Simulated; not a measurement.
# How long does CCSD(T) take for CH4CaSn?

CH4CaSn has 7 atoms, and is taken here as neutral and with spin multiplicity 1. A run at the CCSD(T)/def2-TZVP level (141 basis functions) needed 1.7 min, on 1 thread of an Arm Neoverse V1. Every run below took under five minutes.

Neighbour distances include: Ca–Sn 3.08 Å, Sn–C 2.31 Å, Sn–H 1.91 Å, Ca–H 2.58 Å. Single points, run with an electronic-structure code. Settings: core potential. Each run used 1 thread of an Arm Neoverse V1.

| Method | Basis | Energy (hartree) | Correlation energy (hartree) | HOMO–LUMO gap (eV) | Dipole (D) | Wall time | Notes |
| --- | --- | --- | --- | --- | --- | --- | --- |
| PBE0 | def2-TZVPD (165 functions) | −932.15441 | – | 2.15 | 4.26 | 9.9 s | also forces |
| CCSD(T) | def2-TZVP (141 functions) | −931.04333 | −0.77016 | – | – | 1.7 min | 10 frozen orbitals |

No cost ratio is given, since the runs differ in settings.

The CCSD(T)/def2-TZVP run was launched with `dft run input.yaml --threads 1 --pin off --max-ram 2610MiB --events-out events.jsonl --progress --plain --runs-dir runs`.

Each time is the wall time of a single run on a shared host, where other jobs can slow it. The times of the program are those of a development build of December 2026. Unless noted, its times include a search for a lower state from other starts. The results hold for the settings shown, and need not be converged.
